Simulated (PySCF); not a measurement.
# Timings for C6H6Cl2: mPW1PW91 and PBE0

C6H6Cl2 (SMILES C=C1CC=CC1(Cl)Cl) has 14 atoms, and is taken here as neutral and with spin multiplicity 1. A run at the PBE0/def2-SVP level (150 basis functions) finished in 6.9 s in PySCF, on 1 thread of an AMD EPYC 9R45 (Zen 5). Every run below took under a minute.

Neighbour distances: C–Cl 1.79 Å, C–C 1.32 to 1.51 Å, C–H 1.07 to 1.09 Å. NMR calculation with field gradients, run with PySCF 2.14.0 (with in-house routines). Settings: pcSseg-1 (180 functions); density fitting; continuum solvent, dichloromethane. mPW1PW91 took 20 s on 1 thread of an AMD EPYC 9R45 (Zen 5). Result: mean C shielding 66.4 ppm, mean H shielding 26.29 ppm, HOMO–LUMO gap 6.46 eV.

The geometry is the same as above. Single point, run with PySCF 2.14.0 (with in-house routines). Settings: def2-SVP (150 functions); density fitting; continuum solvent, dichloromethane. PBE0 took 6.9 s on 1 thread of an AMD EPYC 9R45 (Zen 5). Result: energy −1151.57369 hartree, HOMO–LUMO gap 6.52 eV, dipole 3.54 D.

Times are wall-clock times, each measured once on a shared host, where other jobs can slow it. Results belong to these settings; their convergence is not shown here.
